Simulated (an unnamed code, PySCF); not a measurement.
# C2H4SSi at 14 levels of theory: results, times and hardware

C2H4SSi (SMILES SC1=C[SiH2]1) has 8 atoms, and is taken here as neutral and with spin multiplicity 1. A run at the CCSD(T)/def2-TZVPP level (202 basis functions) took 79 s in the unnamed code, on 2 threads of an Intel Xeon at 2.5 GHz.

Neighbour distances include: C–S 1.72 Å, Si–C 1.80 to 1.81 Å, C–C 1.34 Å, S–H 1.34 Å. Single points, run with the unnamed code. Hardware for each run: 2 threads of an Intel Xeon at 2.5 GHz.

| Method | Basis | Energy (hartree) | Correlation energy (hartree) | HOMO–LUMO gap (eV) | Dipole (D) | Wall time | Notes |
| --- | --- | --- | --- | --- | --- | --- | --- |
| BLYP-D4 | def2-TZVPP (202 functions) | −766.25843 | – | 4.53 | – | 3.6 s |  |
| revPBE-D4 | def2-TZVPP (202 functions) | −766.15299 | – | 4.62 | – | 3.8 s |  |
| B97M-V | def2-TZVPP (202 functions) | −766.11421 | – | 5.02 | – | 15 s |  |
| r²SCAN-D4 | def2-TZVPP (202 functions) | −766.18412 | – | 5.06 | 0.65 | 8.5 s | also forces |
| CAM-B3LYP-D4 | def2-TZVPP (202 functions) | −766.25543 | – | 8.73 | – | 8.5 s |  |
| HSE06-D4 | def2-TZVPP (202 functions) | −765.91295 | – | 5.74 | – | 9.1 s |  |
| PBE0-D4 | def2-TZVPP (202 functions) | −765.93178 | – | 6.51 | – | 6.0 s |  |
| PBE-QIDH | def2-TZVPP (202 functions) | −765.73879 | – | – | – | 12 s | 12 frozen orbitals |
| MP2 | def2-QZVPP (374 functions) | −765.18141 | −0.65171 | – | – | 37 s | 12 frozen orbitals |
| RPA@PBE | def2-TZVPP (202 functions) | −765.48944 | −1.03369 | – | – | 9.1 s | 12 frozen orbitals |
| CCSD(T) | def2-TZVPP (202 functions) | −765.18591 | −0.67986 | – | – | 79 s | 12 frozen orbitals |

At the same numerical settings on the same kind of machine, PBE-QIDH/def2-TZVPP took about 3.4 times as long as BLYP-D4/def2-TZVPP, RPA@PBE/def2-TZVPP about 2.5 times and CCSD(T)/def2-TZVPP about 22 times. No ratio to BLYP-D4/def2-TZVPP is drawn for r²SCAN-D4/def2-TZVPP or MP2/def2-QZVPP, since the runs differ in settings.

Neighbour distances include: C–S 1.72 Å, Si–C 1.80 to 1.81 Å, C–C 1.34 Å, S–H 1.34 Å. Single points, run with PySCF 2.14.0. Each one ran with 1 thread of an Intel Xeon at 2.7 GHz.

| Method | Basis | Energy (hartree) | Correlation energy (hartree) | HOMO–LUMO gap (eV) | Dipole (D) | Notes |
| --- | --- | --- | --- | --- | --- | --- |
| HF | def2-SVP (84 functions) | −764.17480 | – | 12.57 | 1.14 | also forces |
| PBE0 | def2-SVP (84 functions) | −765.59845 | – | 6.84 | 0.82 | also forces |
| MP2 | STO-3G (32 functions) | −756.00026 | −0.19829 | – | – | 12 frozen orbitals; also forces |
| CCSD | 6-31G* (72 functions) | −764.89758 | −0.48919 | – | – | 12 frozen orbitals |

The CCSD(T)/def2-TZVPP run was launched with `dft run in.yaml --threads 2 --pin off --events-out ev --progress --plain --max-ram 4352MiB`.

Each time is the wall time of a single run on a shared host, where other jobs can slow it. The unnamed code was a development build of December 2026, and later builds may differ in speed. Unless noted, its times include a search for a lower state from other starts. Results belong to these settings; their convergence is not shown here.
